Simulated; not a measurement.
# How long does CCSD(T) take for AlNH2Br?

AlNH2Br (SMILES [NH2][Al][Br]) has 5 atoms, and is taken here as neutral and with spin multiplicity 2. A run at the CCSD(T)/def2-QZVPP level (276 basis functions) took 12 s, on one NVIDIA H100 GPU and 2 threads of an AMD EPYC 7R13 (Zen 3).

Neighbour distances: Al–Br 2.28 Å, Al–N 1.77 Å, N–H 1.01 Å. Single points, computed with an electronic-structure code. Settings: unrestricted.

| Method | Basis | Energy (hartree) | Correlation energy (hartree) | Dipole (D) | Wall time | Hardware | Notes |
| --- | --- | --- | --- | --- | --- | --- | --- |
| LDA | def2-TZVPP (149 functions) | −2867.57414 | – | – | 1.3 s | 2 threads, AMD EPYC 7R13 (Zen 3) |  |
| revPBE-D4 | def2-TZVPP (149 functions) | −2872.35970 | – | – | 2.3 s | 2 threads, AMD EPYC 7R13 (Zen 3) |  |
| B97M-V | def2-TZVPP (149 functions) | −2872.10666 | – | – | 9.0 s | 2 threads, AMD EPYC 7R13 (Zen 3) |  |
| r²SCAN-D4 | def2-TZVPP (149 functions) | −2872.57395 | – | 2.39 | 5.5 s | 2 threads, AMD EPYC 7R13 (Zen 3) | also forces |
| HSE06-D4 | def2-TZVPP (149 functions) | −2872.16538 | – | – | 4.0 s | 2 threads, AMD EPYC 7R13 (Zen 3) |  |
| LC-ωPBE | def2-TZVPP (149 functions) | −2872.16751 | – | – | 3.0 s | 2 threads, AMD EPYC 7R13 (Zen 3) |  |
| PBE0-D4 | def2-TZVPP (149 functions) | −2872.16987 | – | – | 3.8 s | 2 threads, AMD EPYC 7R13 (Zen 3) |  |
| PBE-QIDH | def2-TZVPP (149 functions) | −2871.76175 | – | – | 5.0 s | 2 threads, AMD EPYC 7R13 (Zen 3) | 15 frozen orbitals |
| RPA@PBE | def2-TZVPP (149 functions) | −2870.88437 | −0.85514 | – | 4.2 s | 2 threads, AMD EPYC 7R13 (Zen 3) | 15 frozen orbitals |
| CCSD(T) | def2-TZVPP (149 functions) | −2870.64712 | −0.57885 | – | 8.5 s | 1 × NVIDIA H100 + 2 threads, AMD EPYC 7R13 (Zen 3) | 15 frozen orbitals |
| CCSD(T) | def2-QZVPP (276 functions) | −2871.02514 | −0.89761 | – | 12 s | 1 × NVIDIA H100 + 2 threads, AMD EPYC 7R13 (Zen 3) | 15 frozen orbitals |

No ratio to LDA/def2-TZVPP is drawn for the higher levels, because of different hardware or settings or searches for a lower state.

The CCSD(T)/def2-QZVPP run was launched with `dft run in.yaml --threads 2 --pin off --events-out ev --progress --plain --max-ram 32768MiB --backend cuda --devices 0, --max-vram 18GiB`.

Times are wall-clock times, each measured once on a shared host, where other jobs can slow it. Other jobs may have used the GPU too. The program was a development build of December 2026, and later builds may differ in speed. Unless noted, its times include a search for a lower state from other starts. The results hold for the settings shown, and need not be converged.
